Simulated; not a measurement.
The cost of calculations on C5H7PS

C5H7PS (SMILES S=[PH]1C=CCC=C1) has 14 atoms, and is taken here as neutral and with spin multiplicity 1. A run at the r²SCAN-D4/def2-SVP level (141 basis functions) took 2.2 s, on 4 threads of an Arm Neoverse V1. Every run below took under ten seconds.

Neighbour distances include: P–S 1.93 Å, C–P 1.80 Å, C–C 1.33 to 1.49 Å, P–H 1.40 Å. Single points, computed with an electronic-structure code. Hardware for each run: 4 threads of an Arm Neoverse V1.

Method     Basis                     Energy (hartree)  Wall time  Notes
r²SCAN-D4  def2-SVP (141 functions)  −933.72505        2.2 s      no search from other starts
HF         STO-3G (50 functions)     −921.06656        0.20 s

No cost ratio is given, since the runs differ in settings.

The r²SCAN-D4/def2-SVP run was launched with:
    dft run input.yaml --threads 4 --pin off --max-ram 7830MiB --events-out events.jsonl --progress --plain --runs-dir runs

Each time is the wall time of a single run on a host shared with other jobs, which makes it rough. The times of the program are those of a development build of December 2026. Unless noted, its times include a search for a lower state from other starts. The results hold for the settings shown, and need not be converged.
